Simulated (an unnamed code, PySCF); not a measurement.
# Timings for C6H5F3: r²SCAN, CCSD(T) and more

C6H5F3 (SMILES FC(F)(F)C1=CCC=C1) has 14 atoms, and is taken here as neutral and with spin multiplicity 1. A run at the CCSD(T)/def2-SVP level (151 basis functions) took 2.7 min in the unnamed code, on 2 threads of an Intel Xeon at 2.5 GHz (Skylake/Cascade Lake).

Neighbour distances: C–F 1.35 to 1.36 Å, C–C 1.36 to 1.50 Å, C–H 1.10 to 1.12 Å. Single points, run with the unnamed code. Each run used 2 threads of an Intel Xeon at 2.5 GHz (Skylake/Cascade Lake).
- MP2 (def2-TZVPP, 349 functions; 9 frozen orbitals): 53 s; energy −530.31976 hartree, correlation energy −1.69372 hartree
- CCSD(T) (def2-SVP, 151 functions; 9 frozen orbitals): 2.7 min; energy −529.42654 hartree, correlation energy −1.42589 hartree

No ratio is drawn from the two times, since the runs differ in settings.

Another geometry was used too. Neighbour distances: C–F 1.34 to 1.35 Å, C–C 1.34 to 1.49 Å, C–H 1.07 to 1.09 Å. TDDFT calculation with polarisability and fields on a grid, run with PySCF 2.14.0 (with in-house routines). Settings: def2-SVPD (229 functions); density fitting; PBE0 (6 singlets and 2 triplets). Result: lowest singlet excitation 5.18 eV, HOMO–LUMO gap 5.86 eV.

Neighbour distances: C–F 1.34 to 1.35 Å, C–C 1.34 to 1.49 Å, C–H 1.07 to 1.09 Å. Single point, run with the unnamed code. Settings: def2-SVP (151 functions); no search from other starts. r²SCAN-D4 took 5.4 s on 2 threads of an Intel Xeon at 2.5 GHz (Skylake/Cascade Lake). Result: energy −530.49645 hartree, HOMO–LUMO gap 4.23 eV.

The CCSD(T)/def2-SVP run was launched with `dft run input.yaml --threads 2 --pin off --max-ram 5220MiB --events-out events.jsonl --progress --plain --runs-dir runs`.

Times are wall-clock times, each measured once on a shared host, where other jobs can slow it. The unnamed code was a development build of December 2026, and later builds may differ in speed. Unless noted, its times include a search for a lower state from other starts. The results hold for the settings shown, and need not be converged.
